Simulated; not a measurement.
# C5H9NSi2 at 3 levels of theory: results, times and hardware

C5H9NSi2 (SMILES N#CC1[SiH2]C=CC[SiH2]1) has 17 atoms, and is taken here as neutral and with spin multiplicity 1. A run at the CCSD(T)/def2-SVP level (165 basis functions) took 56 s, on 4 threads of an Arm Neoverse V1.

Neighbour distances include: Si–C 1.87 to 1.92 Å, C–N 1.16 Å, C–C 1.35 to 1.51 Å, Si–H 1.49 Å. Single points, run with an electronic-structure code. Each one ran with 4 threads of an Arm Neoverse V1.

| Method | Basis | Energy (hartree) | Correlation energy (hartree) | Wall time | Notes |
| --- | --- | --- | --- | --- | --- |
| MP2 | def2-TZVPP (396 functions) | −828.23609 | −1.23222 | 19 s | 16 frozen orbitals |
| CCSD(T) | def2-SVP (165 functions) | −827.64445 | −1.12332 | 56 s | 16 frozen orbitals |

No cost ratio is given, since the runs differ in settings.

Another geometry was used too. Neighbour distances include: Si–C 1.88 to 1.92 Å, C–N 1.15 Å, C–C 1.33 to 1.50 Å, Si–H 1.46 to 1.47 Å. Single point, computed with an electronic-structure code. Settings: def2-SVP (165 functions); no search from other starts. r²SCAN-D4 took 2.5 s on 4 threads of an Arm Neoverse V1. Result: energy −829.09750 hartree.

The CCSD(T)/def2-SVP run was launched with `dft run input.yaml --threads 4 --pin off --max-ram 7830MiB --events-out events.jsonl --progress --plain --runs-dir runs`.

Times are wall-clock times, each measured once on a host shared with other jobs, which makes it rough. The program was a development build of December 2026, and later builds may differ in speed. Unless noted, its times include a search for a lower state from other starts. The results hold for the settings shown, and need not be converged.
